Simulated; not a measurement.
# Timings for C2H8OSi2: BLYP, CCSD(T) and more

C2H8OSi2 (SMILES C=C([SiH3])O[SiH3]) has 13 atoms, and is taken here as neutral and with spin multiplicity 1. A run at the CCSD(T)/def2-TZVPP level (289 basis functions) needed 4.5 min, on 4 threads of an Arm Neoverse V1.

Neighbour distances include: Si–O 1.66 Å, Si–C 1.88 Å, C–O 1.36 Å, C–C 1.33 Å. Single points, run with an electronic-structure code. Each run used 4 threads of an Arm Neoverse V1.

| Method | Basis | Energy (hartree) | Correlation energy (hartree) | HOMO–LUMO gap (eV) | Dipole (D) | Wall time | Notes |
| --- | --- | --- | --- | --- | --- | --- | --- |
| BLYP-D4 | def2-TZVPP (289 functions) | −735.26980 | – | 4.91 | – | 2.9 s |  |
| revPBE-D4 | def2-TZVPP (289 functions) | −735.16609 | – | 4.94 | – | 2.7 s |  |
| B97M-V | def2-TZVPP (289 functions) | −735.14032 | – | 5.39 | – | 13 s |  |
| r²SCAN-D4 | def2-TZVPP (289 functions) | −735.17028 | – | 5.33 | 0.82 | 7.0 s | also forces |
| HSE06-D4 | def2-TZVPP (289 functions) | −734.86625 | – | 6.28 | – | 4.8 s |  |
| PBE0-D4 | def2-TZVPP (289 functions) | −734.88869 | – | 7.06 | – | 4.1 s |  |
| r²SCAN0-D4 | def2-TZVPP (289 functions) | −735.14402 | – | 7.33 | – | 7.5 s |  |
| PBE-QIDH | def2-TZVPP (289 functions) | −734.68900 | – | – | – | 8.0 s | 13 frozen orbitals |
| MP2 | def2-QZVPP (551 functions) | −734.10477 | −0.86747 | – | – | 41 s | 13 frozen orbitals |
| RPA@PBE | def2-TZVPP (289 functions) | −734.54436 | −1.40313 | – | – | 7.5 s | 13 frozen orbitals |
| CCSD(T) | def2-TZVPP (289 functions) | −734.11225 | −0.90063 | – | – | 4.5 min | 13 frozen orbitals |

With matching settings and hardware, PBE-QIDH/def2-TZVPP took about 2.8 times as long as BLYP-D4/def2-TZVPP, RPA@PBE/def2-TZVPP about 2.6 times and CCSD(T)/def2-TZVPP about 93 times. No ratio to BLYP-D4/def2-TZVPP is drawn for r²SCAN-D4/def2-TZVPP or MP2/def2-QZVPP, since the runs differ in settings.

The CCSD(T)/def2-TZVPP run was launched with `dft run in.yaml --threads 4 --pin off --events-out ev --progress --plain --max-ram 10444MiB`.

Times are wall-clock times, each measured once on a shared host, where other jobs can slow it. The program was a development build of December 2026, and later builds may differ in speed. Unless noted, its times include a search for a lower state from other starts. Results belong to these settings; their convergence is not shown here.
